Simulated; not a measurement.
C2H8BCaO at 2 levels of theory: results, times and hardware

C2H8BCaO has 13 atoms, and is taken here with a charge of +1 and with spin multiplicity 1. A run at the r²SCAN-D4/def2-SVP level (120 basis functions) needed 2.4 s, on 2 threads of an Arm Neoverse V2. Every run below took under ten seconds.

Neighbour distances include: Ca–O 2.16 Å, Ca–C 2.76 to 3.07 Å, Ca–B 2.87 Å, B–O 1.35 Å. Single points, run with an electronic-structure code. Hardware for each run: 2 threads of an Arm Neoverse V2.

Method     Basis                     Energy (hartree)  Wall time  Notes
r²SCAN-D4  def2-SVP (120 functions)  −858.13045        2.4 s      no search from other starts
HF         STO-3G (41 functions)     −847.53834        0.18 s

No cost ratio is given, since the runs differ in settings.

The r²SCAN-D4/def2-SVP run was launched with:
    dft run input.yaml --threads 2 --pin off --max-ram 4350MiB --events-out events.jsonl --progress --plain --runs-dir runs

Times are wall-clock times, each measured once on a shared host, where other jobs can slow it. The times of the program are those of a development build of December 2026. Unless noted, its times include a search for a lower state from other starts. Results belong to these settings; their convergence is not shown here.
